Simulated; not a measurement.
# What r²SCAN and CCSD(T) cost for Al2NH2SF

Al2NH2SF (SMILES [NH2][Al]1[S][Al]1[F]) has 7 atoms, and is taken here as neutral and with spin multiplicity 1. A run at the CCSD(T)/def2-SVP level (92 basis functions) finished in 7.5 s, on 1 thread of an Arm Neoverse V2. Every run below took under ten seconds.

Neighbour distances include: Al–S 2.20 to 2.24 Å, Al–Al 2.37 Å, Al–F 1.66 Å, Al–N 1.77 Å. Single points, computed with an electronic-structure code. Each one ran with 1 thread of an Arm Neoverse V2.

| Method | Basis | Energy (hartree) | Correlation energy (hartree) | Wall time | Notes |
| --- | --- | --- | --- | --- | --- |
| MP2 | def2-TZVPP (216 functions) | −1037.46656 | −0.77291 | 9.0 s | 17 frozen orbitals |
| CCSD(T) | def2-SVP (92 functions) | −1036.82821 | −0.64215 | 7.5 s | 17 frozen orbitals |

No ratio is drawn from the two times, since the runs differ in settings.

Another geometry was used too. Neighbour distances include: Al–S 2.25 to 2.30 Å, Al–Al 2.48 Å, Al–F 1.66 Å, Al–N 1.78 Å. Single point, run with an electronic-structure code. Settings: def2-SVP (92 functions); no search from other starts. r²SCAN-D4 took 3.6 s on 1 thread of an Arm Neoverse V2. Result: energy −1038.47156 hartree.

The CCSD(T)/def2-SVP run was launched with `dft run input.yaml --threads 1 --pin off --max-ram 2610MiB --events-out events.jsonl --progress --plain --runs-dir runs`.

Each time is the wall time of a single run on a host shared with other jobs, which makes it rough. The program was a development build of December 2026, and later builds may differ in speed. Unless noted, its times include a search for a lower state from other starts. The results hold for the settings shown, and need not be converged.
